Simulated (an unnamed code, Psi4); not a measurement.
# How long does PBE0 take for BGeNH6?

BGeNH6 has 9 atoms, and is taken here with a charge of −1 and with spin multiplicity 2. A run at the PBE0/def2-TZVPD level (182 basis functions) finished in 30 s in Psi4, on 1 thread of an AMD EPYC 7R43 (Zen 3).

Neighbour distances include: Ge–N 2.12 Å, B–N 1.38 Å, Ge–H 1.57 to 1.68 Å, N–H 1.02 Å. Single points, run with the unnamed code. Settings: def2-TZVP (146 functions); unrestricted. Each run used 1 thread of an Arm Neoverse V2.

| Method | Energy (hartree) |
| --- | --- |
| PBE | −2159.80437 |
| HF | −2157.99439 |

Another geometry was used too. Neighbour distances include: Ge–N 1.85 Å, B–N 1.39 Å, Ge–H 1.53 to 1.54 Å, N–H 1.01 Å. Single point, computed with Psi4 1.11. Settings: def2-TZVPD (182 functions); unrestricted; density fitting. PBE0 took 30 s on 1 thread of an AMD EPYC 7R43 (Zen 3). Result: energy −2159.86791 hartree.

The highest filled level lies above zero in at least one run, where the extra charge is then held only by the finite basis.

The PBE0/def2-TZVPD run was launched with `psi4 bgeh6n.in bgeh6n.out -n 1`.

Each time is the wall time of a single run on a shared host, where other jobs can slow it. Results belong to these settings; their convergence is not shown here.
